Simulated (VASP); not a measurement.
# What PBE and PBE0 cost for LiIn2

The system is a crystal of composition LiIn2. A run at the PBE0 level (6 atoms, 3×3×3 k mesh) needed 25 min in VASP, with 4 MPI ranks on an AMD EPYC 9R14 (Zen 4).

Cell: 6 atoms, space group Imma, edges of 6.094, 4.841 and 6.094 Å, angles of 66.6°, 99.2° and 113.4°, 25.24 Å³ per atom. Single points with forces and stress, computed with VASP 6.6.1. Settings: no spin polarisation.
- PBE (plane waves to 750 eV with PAW (In_d, Li_sv); 8×8×8 mesh; also fields on a grid): 14 min with 1 MPI rank on an Intel Xeon; no gap, pressure 2.6 GPa, largest force 0.282 eV/Å
- PBE0 (plane waves to 650 eV with PAW (In_d, Li_sv); 3×3×3 mesh): 25 min with 4 MPI ranks on an AMD EPYC 9R14 (Zen 4); no gap, pressure 1.2 GPa, largest force 0.456 eV/Å

No ratio is drawn from the two times, since the runs differ in hardware and settings. The time of PBE0 includes a first step with PBE, which took 18 s.

Each step of the PBE0 run was launched with `mpirun -np 4 vasp_std > vasp.out`.

Each time is the wall time of a single run on a host shared with other jobs, which makes it rough. The 3×3×3 mesh is coarse, and a denser one would cost more. The results hold for the settings shown, and need not be converged.
